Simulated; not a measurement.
# How long does CCSD(T) take for AlH2S?

AlH2S has 4 atoms, and is taken here with a charge of +1 and with spin multiplicity 3, which need not be its ground state. A run at the CCSD(T)/def2-QZVPP level (200 basis functions) needed 2.3 min, on 4 threads of an Arm Neoverse V2. Every run below took under five minutes.

Neighbour distances: Al–S 2.20 Å, Al–H 1.77 Å. Single points, run with an electronic-structure code.

| Method | Basis | Energy (hartree) | Correlation energy (hartree) | Wall time | Hardware | Notes |
| --- | --- | --- | --- | --- | --- | --- |
| PBE | 6-31G (30 functions) | −640.99734 | – | 3.1 s | 1 thread, AMD EPYC 7R13 (Zen 3) | unrestricted |
| r²SCAN | 6-31G (30 functions) | −641.24663 | – | 4.8 s | 1 thread, AMD EPYC 7R13 (Zen 3) | unrestricted |
| HF | 6-31G (30 functions) | −640.11270 | – | 0.61 s | 1 thread, AMD EPYC 7R13 (Zen 3) | unrestricted |
| B3LYP | 6-31G (30 functions) | −641.34021 | – | 1.5 s | 1 thread, AMD EPYC 7R13 (Zen 3) | unrestricted |
| PBE0 | 6-31G (30 functions) | −641.04356 | – | 1.6 s | 1 thread, AMD EPYC 7R13 (Zen 3) | unrestricted |
| ωB97M-V | 6-31G (30 functions) | −641.24951 | – | 6.5 s | 1 thread, AMD EPYC 7R13 (Zen 3) | unrestricted |
| B2PLYP | 6-31G (30 functions) | −641.00167 | – | 3.5 s | 1 thread, AMD EPYC 7R13 (Zen 3) | 10 frozen orbitals; unrestricted |
| RPA@PBE | 6-31G (30 functions) | −640.27268 | −0.18991 | 3.7 s | 1 thread, AMD EPYC 7R13 (Zen 3) | 10 frozen orbitals; unrestricted |
| CCSD(T) | 6-31G (30 functions) | −640.21636 | −0.10366 | 2.3 s | 1 thread, AMD EPYC 7R13 (Zen 3) | 10 frozen orbitals; unrestricted |
| CCSD(T) | def2-QZVPP (200 functions) | −640.51516 | −0.28174 | 2.3 min | 4 threads, Arm Neoverse V2 | 10 frozen orbitals; unrestricted |
| CCSDT(Q) | 6-31G (30 functions) | −640.21805 | −0.10534 | 6.5 s | 1 thread, AMD EPYC 7R13 (Zen 3) | 10 frozen orbitals; unrestricted |
| CCSDTQ | 6-31G (30 functions) | −640.21807 | −0.10536 | 25 s | 1 × NVIDIA H100 + 2 threads, AMD EPYC 7R13 (Zen 3) | 10 frozen orbitals; unrestricted |
| full CI | 6-31G (30 functions) | −640.21806 | – | 15 s | 1 × NVIDIA H100 + 2 threads, AMD EPYC 7R13 (Zen 3) | 10 frozen orbitals; restricted open-shell |

No ratio to PBE/6-31G is drawn for the higher levels, because of different hardware or settings or searches for a lower state. Some correlated runs don't start from the lowest Hartree–Fock determinant. CCSDTQ/6-31G lies 1.71 millihartree below CCSD(T)/6-31G.

The CCSD(T)/def2-QZVPP run was launched with `dft run in.yaml --threads 4 --pin off --events-out ev --progress --plain --max-ram 9574MiB`.

Times are wall-clock times, each measured once on a host shared with other jobs, which makes it rough. Other jobs may have used the GPU too. The times of the program are those of a development build of December 2026. Unless noted, its times include a search for a lower state from other starts. The results hold for the settings shown, and need not be converged.
